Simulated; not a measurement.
# C5H4BrClO: results and run times by method

C5H4BrClO (SMILES O=C(C=CCl)C=CBr) has 12 atoms, and is taken here as neutral and with spin multiplicity 1. A run at the CCSD(T)/def2-SVP level (154 basis functions) took 32 s, on 4 threads of an Intel Xeon Platinum 8488C (Sapphire Rapids).

Neighbour distances include: C–Br 1.88 Å, C–Cl 1.72 Å, C–O 1.22 Å, C–C 1.34 to 1.49 Å. Single points, computed with an electronic-structure code. Hardware for each run: 4 threads of an Intel Xeon Platinum 8488C (Sapphire Rapids).
- MP2 (def2-TZVPP, 332 functions; 20 frozen orbitals): 11 s; energy −3299.98635 hartree, correlation energy −1.47471 hartree
- CCSD(T) (def2-SVP, 154 functions; 20 frozen orbitals): 32 s; energy −3299.01388 hartree, correlation energy −1.28208 hartree

No ratio is drawn from the two times, since the runs differ in settings.

Another geometry was used too. Neighbour distances include: C–Br 1.87 Å, C–Cl 1.71 Å, C–O 1.22 Å, C–C 1.33 to 1.48 Å. Single point, run with an electronic-structure code. Settings: def2-SVP (154 functions); no search from other starts. r²SCAN-D4 took 1.3 s on 4 threads of an Intel Xeon Platinum 8488C (Sapphire Rapids). Result: energy −3301.62896 hartree.

The CCSD(T)/def2-SVP run was launched with `dft run input.yaml --threads 4 --pin off --max-ram 7830MiB --events-out events.jsonl --progress --plain --runs-dir runs`.

Each time is the wall time of a single run on a host shared with other jobs, which makes it rough. The times of the program are those of a development build of December 2026. Unless noted, its times include a search for a lower state from other starts. The results hold for the settings shown, and need not be converged.
